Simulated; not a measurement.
# The cost of calculations on YbIr3N4

The system is a crystal of composition YbIr3N4. A run at the r²SCAN level (8 atoms, 8×8×6 k mesh) needed 48 s, on 1 thread of an Intel Xeon Platinum 8375C (Ice Lake).

Starting cell: 8 atoms, space group P4/mmm, edges of 4.386, 4.386 and 6.790 Å, angles of 90°, 16.32 Å³ per atom. Relaxation of cell and atoms, computed with an electronic-structure code. Further output: populations. Settings: plane waves to 420 eV with PAW; a 3×3×2 k mesh; spin-polarised. PBE took 3.7 min on 1 thread of an Intel Xeon Platinum 8375C (Ice Lake). Result: relaxed volume 20.49 Å³/atom, no gap, net moment 0.54 μB.

Another cell: 8 atoms, space group P4/mmm, edges of 3.931, 3.931 and 5.985 Å, angles of 90°, 11.56 Å³ per atom. Single point with forces and stress, computed with an electronic-structure code. Settings: plane waves to 500 eV with PAW; an 8×8×6 k mesh; no spin polarisation. r²SCAN took 48 s on 1 thread of an Intel Xeon Platinum 8375C (Ice Lake). Result: no gap, pressure −4.7 GPa, largest force 0.047 eV/Å.

The r²SCAN run was launched with `dft run input.yaml --threads 1 --pin off --max-ram 2560MiB --backend cpu --events-out ev --progress --plain --runs-dir out`.

Each time is the wall time of a single run on a shared host, where other jobs can slow it. The program was a development build of December 2026, and later builds may differ in speed. The 3×3×2 mesh is coarse, and a denser one would cost more. Some runs may not have reached the lowest state. Results belong to these settings; their convergence is not shown here.
